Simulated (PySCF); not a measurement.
# C7H13P: results and run times by method

C7H13P (SMILES CC(C)P1CC=CC1) has 21 atoms, and is taken here as neutral and with spin multiplicity 1. An NMR calculation at the B3LYP/pcSseg-1 level (208 basis functions) needed 68 s in PySCF, on 1 thread of an Arm Neoverse N1.

Neighbour distances: C–P 1.88 Å, C–C 1.34 to 1.53 Å, C–H 1.10 to 1.11 Å. NMR calculations, computed with PySCF 2.14.0 (with in-house routines). Settings: pcSseg-1 (208 functions); density fitting. Each run used 1 thread of an Arm Neoverse N1.
- B3LYP: 68 s; mean C shielding 118.9 ppm, mean H shielding 29.23 ppm, HOMO–LUMO gap 6.48 eV
- PBE0 (continuum solvent, water): 65 s; mean C shielding 125.1 ppm, mean H shielding 28.98 ppm, HOMO–LUMO gap 7.08 eV

No ratio is drawn from the two times, since the runs differ in settings.

Each time is the wall time of a single run on a shared host, where other jobs can slow it. The results hold for the settings shown, and need not be converged.
